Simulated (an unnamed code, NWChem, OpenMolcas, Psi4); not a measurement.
# AlSi2H5O at 19 levels of theory: results, times and hardware

AlSi2H5O (SMILES [SiH3][Al]1[O][SiH2]1) has 9 atoms, and is taken here as neutral and with spin multiplicity 1. A run at the CCSD(T)/def2-TZVPP level (227 basis functions) took 79 s in the unnamed code, on 2 threads of an Arm Neoverse V1.

Neighbour distances: Al–Si 2.28 to 2.45 Å, Si–O 1.69 Å, Al–O 1.74 Å, Si–H 1.49 Å. Single points, run with the unnamed code. Each one ran with 2 threads of an Arm Neoverse V1.

| Method | Basis | Energy (hartree) | Correlation energy (hartree) | HOMO–LUMO gap (eV) | Dipole (D) | Wall time | Notes |
| --- | --- | --- | --- | --- | --- | --- | --- |
| BLYP-D4 | def2-TZVPP (227 functions) | −899.72744 | – | 2.63 | – | 3.1 s |  |
| revPBE-D4 | def2-TZVPP (227 functions) | −899.54989 | – | 2.64 | – | 3.1 s |  |
| B97M-V | def2-TZVPP (227 functions) | −899.50105 | – | 2.87 | – | 14 s |  |
| r²SCAN-D4 | def2-TZVPP (227 functions) | −899.61400 | – | 2.95 | 1.81 | 7.5 s | also forces |
| HSE06-D4 | def2-TZVPP (227 functions) | −899.26957 | – | 3.57 | – | 4.8 s |  |
| LC-ωPBE | def2-TZVPP (227 functions) | −899.41188 | – | 8.76 | – | 3.9 s |  |
| PBE0-D4 | def2-TZVPP (227 functions) | −899.29268 | – | 4.32 | – | 4.2 s |  |
| B2PLYP | def2-TZVPP (227 functions) | −899.31989 | – | – | – | 7.5 s | 16 frozen orbitals |
| MP2 | def2-QZVPP (417 functions) | −898.26724 | −0.59600 | – | – | 24 s | 16 frozen orbitals |
| RPA@PBE | def2-TZVPP (227 functions) | −898.56770 | −0.98912 | – | – | 6.5 s | 16 frozen orbitals |
| CCSD(T) | def2-TZVPP (227 functions) | −898.26661 | −0.62416 | – | – | 79 s | 16 frozen orbitals |

With matching settings and hardware, B2PLYP/def2-TZVPP took about 2.4 times as long as BLYP-D4/def2-TZVPP, RPA@PBE/def2-TZVPP about 2.1 times and CCSD(T)/def2-TZVPP about 25 times. No ratio to BLYP-D4/def2-TZVPP is drawn for r²SCAN-D4/def2-TZVPP or MP2/def2-QZVPP, since the runs differ in settings.

Neighbour distances: Al–Si 2.28 to 2.45 Å, Si–O 1.69 Å, Al–O 1.74 Å, Si–H 1.49 Å. Single points, computed with Psi4 1.11. Settings: 6-31G* (78 functions).

| Method | Energy (hartree) | Correlation energy (hartree) | HOMO–LUMO gap (eV) | Dipole (D) | Hardware | Notes |
| --- | --- | --- | --- | --- | --- | --- |
| BLYP | −899.57406 | – | 2.72 | 1.72 | 1 thread, AMD EPYC 9B45 (Zen 5) | also forces |
| r²SCAN | −899.48681 | – | 3.10 | 1.79 | 1 thread, AMD EPYC 9B45 (Zen 5) | also forces |
| HF | −897.51828 | – | 9.40 | 2.36 | 1 thread, AMD EPYC 7B13 (Zen 3) | also forces |
| PBE0 | −899.16395 | – | 4.45 | 1.92 | 1 thread, AMD EPYC 9B45 (Zen 5) | also forces |
| B2PLYP | −899.14334 | – | – | – | 1 thread, AMD EPYC 9B45 (Zen 5) | 16 frozen orbitals; density fitting for correlation |
| MP2 | −897.90798 | −0.38970 | – | – | 1 thread, AMD EPYC 7B13 (Zen 3) | 16 frozen orbitals |
| MP3 | −897.93561 | −0.41733 | – | – | 1 thread, AMD EPYC 7B13 (Zen 3) | 16 frozen orbitals |
| CCSD(T) | −897.96466 | −0.44638 | – | – | 1 thread, AMD EPYC 7B13 (Zen 3) | 16 frozen orbitals |

MP2 gives 87 % of the correlation energy of CCSD(T).

The geometry is the same as just above. Single points, run with OpenMolcas 26.06. Settings: 6-31G* (78 functions). Each one ran with 1 thread of an Intel Xeon Platinum 8259CL (Cascade Lake).

| Method | Energy (hartree) | Correlation energy (hartree) | HOMO–LUMO gap (eV) | Dipole (D) | Notes |
| --- | --- | --- | --- | --- | --- |
| PBE | −899.07933 | – | 2.71 | 1.71 | also forces |
| r²SCAN | −899.48690 | – | 3.10 | 1.79 | also forces |
| HF | −897.51828 | – | 9.40 | 2.36 | also forces |
| B3LYP | −899.66645 | – | 4.11 | 1.91 | also forces |
| B2PLYP | −899.14337 | – | – | – | 16 frozen orbitals |
| MP2 | −897.90798 | −0.38970 | – | – | 16 frozen orbitals |
| CCSD(T) | −897.96466 | −0.44638 | – | – | 16 frozen orbitals |

MP2 gives 87 % of the correlation energy of CCSD(T).

The geometry is the same as just above. Single points, computed with NWChem 7.3.0. Each one ran with 1 thread of an Intel Xeon 6975P-C (Granite Rapids).

| Method | Basis | Energy (hartree) | Correlation energy (hartree) | HOMO–LUMO gap (eV) | Dipole (D) | Notes |
| --- | --- | --- | --- | --- | --- | --- |
| SVWN5 | 6-31G* (78 functions) | −895.66477 | – | 2.65 | 1.74 | also forces |
| r²SCAN | 6-31+G* (94 functions) | −899.49357 | – | 3.04 | 1.96 | also forces |
| HF | 6-31G* (78 functions) | −897.51828 | – | – | – | also forces |
| PBE0 | 6-31G* (78 functions) | −899.16395 | – | – | – | also forces |
| MP2 | 6-31G* (78 functions) | −897.90798 | −0.38970 | – | – | 16 frozen orbitals; also forces |
| CCSD(T) | 6-31G* (78 functions) | −897.96466 | −0.44638 | – | – | 16 frozen orbitals |

MP2/6-31G* gives 87 % of the correlation energy of CCSD(T)/6-31G*.

The CCSD(T)/def2-TZVPP run was launched with `dft run in.yaml --threads 2 --pin off --events-out ev --progress --plain --max-ram 4352MiB`.

Each time is the wall time of a single run on a shared host, where other jobs can slow it. The unnamed code was a development build of December 2026, and later builds may differ in speed. Unless noted, its times include a search for a lower state from other starts. The results hold for the settings shown, and need not be converged.
